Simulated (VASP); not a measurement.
# AuZn23S24: results and run times by method

The system is a supercell of composition AuZn23S24 with a charge of +1 per cell. A run at the r²SCAN level (48 atoms, 3×3×1 k mesh) finished in 19 min in VASP, on one NVIDIA H100 GPU and 4 MPI ranks on an AMD EPYC 7R13 (Zen 3).

Cell: 48 atoms, edges of 7.624, 7.624 and 18.690 Å, angles of 90°, 90° and 120°, 19.60 Å³ per atom. Single points with forces and stress, computed with VASP 6.6.1. Settings: a 3×3×1 k mesh; no spin polarisation.

| Method | Basis | Gap (eV) | Largest force (eV/Å) | Wall time | Hardware | Notes |
| --- | --- | --- | --- | --- | --- | --- |
| PBE | PAW (Au, S, Zn), 520 eV | none | 0.056 | 40 min | 1 MPI rank, Intel Xeon | also fields on a grid |
| r²SCAN | PAW (Au, S, Zn), 440 eV | none | 0.047 | 19 min | 1 × NVIDIA H100 + 4 MPI ranks, AMD EPYC 7R13 (Zen 3) | also field gradients |

No ratio is drawn from the two times, since the runs differ in hardware and settings. The time of r²SCAN includes a first step with PBE, which took 9.7 min. A busy host probably lengthened the run of r²SCAN.

Each step of the r²SCAN run was launched with `mpirun -np 4 vasp_std > vasp.out`.

Each time is the wall time of a single run on a host shared with other jobs, which makes it rough. Other jobs may have used the GPU too. Results belong to these settings; their convergence is not shown here.
